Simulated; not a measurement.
# The cost of calculations on C3H3NO

C3H3NO (SMILES C1=COCN=1) has 8 atoms, and is taken here as neutral and with spin multiplicity 1. A run at the CCSD(T)/def2-TZVPP level (197 basis functions) took 88 s, on 2 threads of an Arm Neoverse V1. Every run below took under five minutes.

Neighbour distances: C–O 1.28 to 1.47 Å, C–N 1.33 to 1.40 Å, C–C 1.47 Å, C–H 1.09 Å. Single points, run with an electronic-structure code. Each one ran with 2 threads of an Arm Neoverse V1.

| Method | Basis | Energy (hartree) | Correlation energy (hartree) | HOMO–LUMO gap (eV) | Dipole (D) | Wall time | Notes |
| --- | --- | --- | --- | --- | --- | --- | --- |
| LDA | def2-TZVPP (197 functions) | −244.00587 | – | – | – | 2.6 s |  |
| revPBE-D4 | def2-TZVPP (197 functions) | −245.99755 | – | 0.04 | – | 4.0 s |  |
| B97M-V | def2-TZVPP (197 functions) | −246.01337 | – | 0.64 | – | 11 s |  |
| r²SCAN-D4 | def2-TZVPP (197 functions) | −245.90666 | – | 0.37 | 4.99 | 7.5 s | also forces |
| HSE06-D4 | def2-TZVPP (197 functions) | −245.74813 | – | 1.53 | – | 4.2 s |  |
| PBE0-D4 | def2-TZVPP (197 functions) | −245.76047 | – | 2.32 | – | 3.7 s |  |
| r²SCAN0-D4 | def2-TZVPP (197 functions) | −245.86599 | – | 2.57 | – | 5.5 s |  |
| B2PLYP | def2-TZVPP (197 functions) | −245.84910 | – | – | – | 6.5 s | 5 frozen orbitals |
| MP2 | def2-QZVPP (375 functions) | −245.56150 | −0.95234 | – | – | 28 s | 5 frozen orbitals |
| CCSD(T) | def2-TZVPP (197 functions) | −245.55123 | −0.95302 | – | – | 88 s | 5 frozen orbitals |

With matching settings and hardware, PBE0-D4/def2-TZVPP took about 1.4 times as long as LDA/def2-TZVPP, B2PLYP/def2-TZVPP about 2.5 times and CCSD(T)/def2-TZVPP about 34 times. No ratio to LDA/def2-TZVPP is drawn for r²SCAN-D4/def2-TZVPP or MP2/def2-QZVPP, since the runs differ in settings.

The CCSD(T)/def2-TZVPP run was launched with `dft run in.yaml --threads 2 --pin off --events-out ev --progress --plain --max-ram 4352MiB`.

Each time is the wall time of a single run on a host shared with other jobs, which makes it rough. The program was a development build of December 2026, and later builds may differ in speed. Unless noted, its times include a search for a lower state from other starts. The results hold for the settings shown, and need not be converged.
